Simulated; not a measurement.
# CHGeO2 at 2 levels of theory: results, times and hardware

CHGeO2 (SMILES [CH][O].[O][Ge]) has 5 atoms, and is taken here as neutral and with spin multiplicity 2. A run at the r²SCAN-D4/def2-SVP level (79 basis functions) needed 4.5 s, on 1 thread of an Arm Neoverse V1. Every run below took under ten seconds.

Neighbour distances: Ge–O 1.59 Å, C–O 1.18 Å, C–H 1.10 Å. No bond of normal length joins CHO and GeO, which come within 2.51 Å. Single points, run with an electronic-structure code. Settings: unrestricted. Each run used 1 thread of an Arm Neoverse V1.
- r²SCAN-D4 (def2-SVP, 79 functions; no search from other starts): 4.5 s; energy −2265.57025 hartree
- HF (STO-3G, 34 functions): 2.2 s; energy −2237.30033 hartree

No ratio is drawn from the two times, since the runs differ in settings. ⟨S²⟩ of the unrestricted determinant reaches 1.44, against 0.75 for a pure spin state.

The r²SCAN-D4/def2-SVP run was launched with `dft run input.yaml --threads 1 --pin off --max-ram 2610MiB --events-out events.jsonl --progress --plain --runs-dir runs`.

Each time is the wall time of a single run on a host shared with other jobs, which makes it rough. The times of the program are those of a development build of December 2026. Unless noted, its times include a search for a lower state from other starts. Results belong to these settings; their convergence is not shown here.
